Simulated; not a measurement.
# C2H5NO: results and run times by method

C2H5NO (SMILES COC=N) has 9 atoms, and is taken here as neutral and with spin multiplicity 1. A run at the CCSD(T)/def2-TZVPP level (194 basis functions) needed 76 s, on 2 threads of an Arm Neoverse V1. Every run below took under five minutes.

Neighbour distances: C–O 1.33 to 1.42 Å, C–N 1.26 Å, N–H 1.01 Å, C–H 1.09 Å. Single points, run with an electronic-structure code. Each one ran with 2 threads of an Arm Neoverse V1.

| Method | Basis | Energy (hartree) | Correlation energy (hartree) | HOMO–LUMO gap (eV) | Dipole (D) | Wall time | Notes |
| --- | --- | --- | --- | --- | --- | --- | --- |
| LDA | def2-TZVPP (194 functions) | −207.54177 | – | 5.83 | – | 1.2 s |  |
| BLYP-D4 | def2-TZVPP (194 functions) | −209.21071 | – | 5.97 | – | 2.0 s |  |
| B97M-V | def2-TZVPP (194 functions) | −209.23048 | – | 6.67 | – | 9.5 s |  |
| r²SCAN-D4 | def2-TZVPP (194 functions) | −209.14750 | – | 6.52 | 0.71 | 5.0 s | also forces |
| HSE06-D4 | def2-TZVPP (194 functions) | −209.01455 | – | 7.69 | – | 2.9 s |  |
| PBE0-D4 | def2-TZVPP (194 functions) | −209.02563 | – | 8.49 | – | 2.6 s |  |
| ωB97X-V | def2-TZVPP (194 functions) | −209.19506 | – | 13.26 | – | 8.0 s |  |
| PBE-QIDH | def2-TZVPP (194 functions) | −208.98951 | – | – | – | 4.8 s | 4 frozen orbitals |
| MP2 | def2-QZVPP (378 functions) | −208.86302 | −0.82786 | – | – | 20 s | 4 frozen orbitals |
| RPA@PBE | def2-TZVPP (194 functions) | −209.21416 | −1.23520 | – | – | 5.5 s | 4 frozen orbitals |
| CCSD(T) | def2-TZVPP (194 functions) | −208.85547 | −0.83023 | – | – | 76 s | 4 frozen orbitals |

At the same numerical settings on the same kind of machine, PBE-QIDH/def2-TZVPP took about 4.0 times as long as LDA/def2-TZVPP, RPA@PBE/def2-TZVPP about 4.6 times and CCSD(T)/def2-TZVPP about 63 times. No ratio to LDA/def2-TZVPP is drawn for r²SCAN-D4/def2-TZVPP or MP2/def2-QZVPP, since the runs differ in settings.

The CCSD(T)/def2-TZVPP run was launched with `dft run in.yaml --threads 2 --pin off --events-out ev --progress --plain --max-ram 4352MiB`.

Each time is the wall time of a single run on a host shared with other jobs, which makes it rough. The program was a development build of December 2026, and later builds may differ in speed. Unless noted, its times include a search for a lower state from other starts. The results hold for the settings shown, and need not be converged.
